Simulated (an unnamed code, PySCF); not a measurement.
How long does CCSD(T) take for C5H8ClFSi?

C5H8ClFSi (SMILES FC1C=CCC[SiH]1Cl) has 16 atoms, and is taken here as neutral and with spin multiplicity 1. A run at the CCSD(T)/def2-SVP level (160 basis functions) took 38 s in the unnamed code, on 4 threads of an Arm Neoverse V2.

Neighbour distances include: Si–Cl 2.08 Å, Si–C 1.90 to 1.92 Å, C–F 1.39 Å, C–C 1.35 to 1.55 Å. Single points, computed with the unnamed code. Each one ran with 4 threads of an Arm Neoverse V2.

Method   Basis                       Energy (hartree)  Correlation energy (hartree)  Wall time  Notes
MP2      def2-TZVPP (382 functions)  −1043.41439       −1.37782                      11 s       16 frozen orbitals
CCSD(T)  def2-SVP (160 functions)    −1042.63487       −1.19681                      38 s       16 frozen orbitals

No cost ratio is given, since the runs differ in settings.

Another geometry was used too. Neighbour distances include: Si–Cl 2.01 Å, Si–C 1.91 to 1.93 Å, C–F 1.39 Å, C–C 1.33 to 1.54 Å. NMR calculation with field gradients, computed with PySCF 2.14.0 (with in-house routines). Settings: pcSseg-1 (190 functions); density fitting; PBE0. Result: mean C shielding 106.2 ppm, mean H shielding 28.05 ppm, HOMO–LUMO gap 7.18 eV.

Neighbour distances include: Si–Cl 2.01 Å, Si–C 1.91 to 1.93 Å, C–F 1.39 Å, C–C 1.33 to 1.54 Å. Single point, run with the unnamed code. Settings: def2-SVP (160 functions); no search from other starts. r²SCAN-D4 took 2.3 s on 4 threads of an Arm Neoverse V2. Result: energy −1044.24136 hartree.

The CCSD(T)/def2-SVP run was launched with:
    dft run input.yaml --threads 4 --pin off --max-ram 7830MiB --events-out events.jsonl --progress --plain --runs-dir runs

Each time is the wall time of a single run on a shared host, where other jobs can slow it. The times of the unnamed code are those of a development build of December 2026. Unless noted, its times include a search for a lower state from other starts. The results hold for the settings shown, and need not be converged.
